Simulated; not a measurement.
# Timings for C5H7NO2: r²SCAN, CCSD(T) and more

C5H7NO2 (SMILES COc1ncc(C)o1) has 15 atoms, and is taken here as neutral and with spin multiplicity 1. A run at the CCSD(T)/def2-SVP level (147 basis functions) finished in 1.9 min, on 2 threads of an Intel Xeon at 2.5 GHz (Skylake/Cascade Lake). Every run below took under five minutes.

Neighbour distances: C–O 1.32 to 1.43 Å, C–N 1.30 to 1.39 Å, C–C 1.36 to 1.48 Å, C–H 1.09 to 1.10 Å. Single points, run with an electronic-structure code. Each run used 2 threads of an Intel Xeon at 2.5 GHz (Skylake/Cascade Lake).

| Method | Basis | Energy (hartree) | Correlation energy (hartree) | Wall time | Notes |
| --- | --- | --- | --- | --- | --- |
| MP2 | def2-TZVPP (346 functions) | −399.19797 | −1.47224 | 37 s | 8 frozen orbitals |
| CCSD(T) | def2-SVP (147 functions) | −398.54921 | −1.28230 | 1.9 min | 8 frozen orbitals |

No ratio is drawn from the two times, since the runs differ in settings.

Another geometry was used too. Neighbour distances: C–O 1.32 to 1.42 Å, C–N 1.29 to 1.37 Å, C–C 1.35 to 1.48 Å, C–H 1.07 to 1.09 Å. Single point, run with an electronic-structure code. Settings: def2-SVP (147 functions); no search from other starts. r²SCAN-D4 took 4.8 s on 2 threads of an Intel Xeon at 2.5 GHz (Skylake/Cascade Lake). Result: energy −399.40690 hartree, HOMO–LUMO gap 5.13 eV.

The CCSD(T)/def2-SVP run was launched with `dft run input.yaml --threads 2 --pin off --max-ram 5220MiB --events-out events.jsonl --progress --plain --runs-dir runs`.

Each time is the wall time of a single run on a shared host, where other jobs can slow it. The times of the program are those of a development build of December 2026. Unless noted, its times include a search for a lower state from other starts. Results belong to these settings; their convergence is not shown here.
